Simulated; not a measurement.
# What HF and r²SCAN cost for ZrNH3OF2

ZrNH3OF2 has 8 atoms, and is taken here as neutral and with spin multiplicity 1. A run at the r²SCAN-D4/def2-SVP level (102 basis functions) needed 4.8 s, on 2 threads of an AMD EPYC (Zen 3). Every run below took under ten seconds.

Neighbour distances include: Zr–F 1.88 to 1.89 Å, Zr–O 2.34 Å, Zr–N 2.04 Å, N–O 1.48 Å. Single points, computed with an electronic-structure code. Each run used 2 threads of an AMD EPYC (Zen 3).
- r²SCAN-D4 (def2-SVP, 102 functions; no search from other starts; core potential): 4.8 s; energy −378.25397 hartree
- HF (STO-3G, 50 functions): 1.3 s; energy −3828.82539 hartree

No ratio is drawn from the two times, since the runs differ in settings.

The r²SCAN-D4/def2-SVP run was launched with `dft run input.yaml --threads 2 --pin off --max-ram 4350MiB --events-out events.jsonl --progress --plain --runs-dir runs`.

Each time is the wall time of a single run on a host shared with other jobs, which makes it rough. The program was a development build of December 2026, and later builds may differ in speed. Unless noted, its times include a search for a lower state from other starts. The results hold for the settings shown, and need not be converged.
